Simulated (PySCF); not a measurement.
# The cost of calculations on C6H11

C6H11 (SMILES [CH2]C(C)=C(C)C) has 17 atoms, and is taken here as neutral and with spin multiplicity 2. A run at the PBE0-D3(BJ)/def2-TZVP level (252 basis functions) needed 36 s in PySCF, on 1 thread of an Arm Neoverse V2. Every run below took under five minutes.

Neighbour distances: C–C 1.38 to 1.51 Å, C–H 1.09 to 1.11 Å. Single points, run with PySCF 2.14.0 (with in-house routines). Settings: def2-TZVP (252 functions); unrestricted; density fitting. Each run used 1 thread of an Arm Neoverse V2.
- LDA: 31 s; energy −233.06246 hartree, dipole 0.88 D
- OPBE: 45 s; energy −235.18518 hartree, dipole 0.75 D
- r²SCAN-D3(BJ): 86 s; energy −235.14813 hartree, dipole 0.72 D
- B97-2: 39 s; energy −235.20533 hartree, dipole 0.72 D
- LC-ωPBE: 59 s; energy −235.13481 hartree, dipole 0.68 D
- PBE0-D3(BJ): 36 s; energy −235.00776 hartree, dipole 0.71 D

At the same numerical settings on the same kind of machine, PBE0-D3(BJ) took about 1.2 times as long as LDA. No ratio to LDA is drawn for r²SCAN-D3(BJ), since the runs differ in settings.

Times are wall-clock times, each measured once on a host shared with other jobs, which makes it rough. The results hold for the settings shown, and need not be converged.
